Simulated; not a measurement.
# O2 at 7 levels of theory: results, times and hardware

The system is O2 in a periodic box. A run at the HSE06-D3(BJ) level (2 atoms, 1×1×1 k mesh) took 2.7 s, on one NVIDIA H100 GPU and 2 threads of an AMD EPYC 7R13 (Zen 3). Every run below took under a minute.

Cell: 2 atoms, edges of 11.626, 12.126 and 12.626 Å, angles of 90°. Single points, run with an electronic-structure code. Settings: a 1×1×1 k mesh; spin-polarised. Each one ran with one NVIDIA H100 GPU and 2 threads of an AMD EPYC 7R13 (Zen 3).

| Method | Basis | Gap (eV) | Largest force (eV/Å) | Net moment (μB) | Wall time | Notes |
| --- | --- | --- | --- | --- | --- | --- |
| PBE | PAW, 420 eV | 2.29 | 0.003 | 2.00 | 1.9 s | also forces |
| revPBE-D3(BJ) | PAW, 420 eV | 2.35 | 0.334 | 2.00 | 1.9 s | also forces |
| r²SCAN | PAW, 500 eV | 3.41 | 0.936 | 2.00 | 4.4 s | also forces |
| HSE06-D3(BJ) | PAW, 420 eV | – | – | 2.00 | 2.7 s |  |

No ratio to PBE is drawn for r²SCAN or HSE06-D3(BJ), since the runs differ in settings.

The starting cell is the same as above. Relaxations of the atoms, run with an electronic-structure code. Settings: a 1×1×1 k mesh; spin-polarised. Hardware for each run: one NVIDIA H100 GPU and 2 threads of an AMD EPYC 7R13 (Zen 3).

| Method | Basis | Gap (eV) | Net moment (μB) | Wall time |
| --- | --- | --- | --- | --- |
| LDA | PAW, 420 eV | 2.04 | 2.00 | 5.8 s |
| r²SCAN+rVV10 | PAW, 500 eV | 3.41 | 2.00 | 44 s |

No ratio is drawn from the two times, since the runs differ in settings.

Another structure of this composition, at the start: 2 atoms, edges of 12.000, 12.500 and 13.000 Å, angles of 90°. Relaxation of the atoms, computed with an electronic-structure code. Settings: plane waves to 420 eV with PAW (an earlier set); a 1×1×1 k mesh; spin-polarised; total moment held. PBE0 took 48 s on 8 threads of an Intel Xeon Platinum 8259CL (Cascade Lake). Result: gap 6.08 eV, net moment 2.00 μB.

The PBE0 run was launched with `dft run input.yaml --threads 8 --pin off --max-ram 18841MiB --backend cpu --events-out ev --progress --plain --runs-dir out`.

Each time is the wall time of a single run on a host shared with other jobs, which makes it rough. Other jobs may have used the GPU too. The times of the program are those of a development build of December 2026. With spin, its times can include a search for a lower state. Gaps lie between the cell's highest filled and lowest empty level on the k mesh. The results hold for the settings shown, and need not be converged.
